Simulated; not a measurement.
# How long does CCSD(T) take for GaHOBr?

GaHOBr has 4 atoms, and is taken here with a charge of +1 and with spin multiplicity 1. A run at the CCSD(T)/def2-SVPD level (110 basis functions) finished in 65 s, on 1 thread of an Arm Neoverse V1.

Neighbour distances: Ga–Br 2.31 Å, Ga–O 1.79 Å, O–H 0.96 Å. Single points, computed with an electronic-structure code. Each one ran with 1 thread of an Arm Neoverse V1.

| Method | Basis | Energy (hartree) | Correlation energy (hartree) | HOMO–LUMO gap (eV) | Wall time | Notes |
| --- | --- | --- | --- | --- | --- | --- |
| BLYP | def2-SVPD (110 functions) | −4574.05772 | – | 1.37 | 11 s |  |
| PBE | def2-SVPD (110 functions) | −4573.21195 | – | 1.48 | 9.0 s |  |
| r²SCAN | def2-SVPD (110 functions) | −4573.90643 | – | 1.83 | 17 s |  |
| HF | def2-SVPD (110 functions) | −4570.24578 | – | 9.26 | 5.4 s |  |
| B3LYP | 6-31G* (87 functions) | −4574.06194 | – | 2.92 | 7.8 s |  |
| MP2 | def2-SVPD (110 functions) | −4570.88015 | −0.63437 | – | 7.8 s | 19 frozen orbitals |
| CCSD(T) | def2-SVPD (110 functions) | −4570.89429 | −0.64851 | – | 65 s | 19 frozen orbitals |

No ratio to PBE/def2-SVPD is drawn for the higher levels, because of different settings or searches for a lower state. MP2/def2-SVPD gives 98 % of the correlation energy of CCSD(T)/def2-SVPD.

The CCSD(T)/def2-SVPD run was launched with `dft run molecule.yaml --threads 1 --pin off --max-ram 2610MiB --events-out events.jsonl --progress --plain --runs-dir runs`.

Each time is the wall time of a single run on a host shared with other jobs, which makes it rough. The times of the program are those of a development build of December 2026. Unless noted, its times include a search for a lower state from other starts. The results hold for the settings shown, and need not be converged.
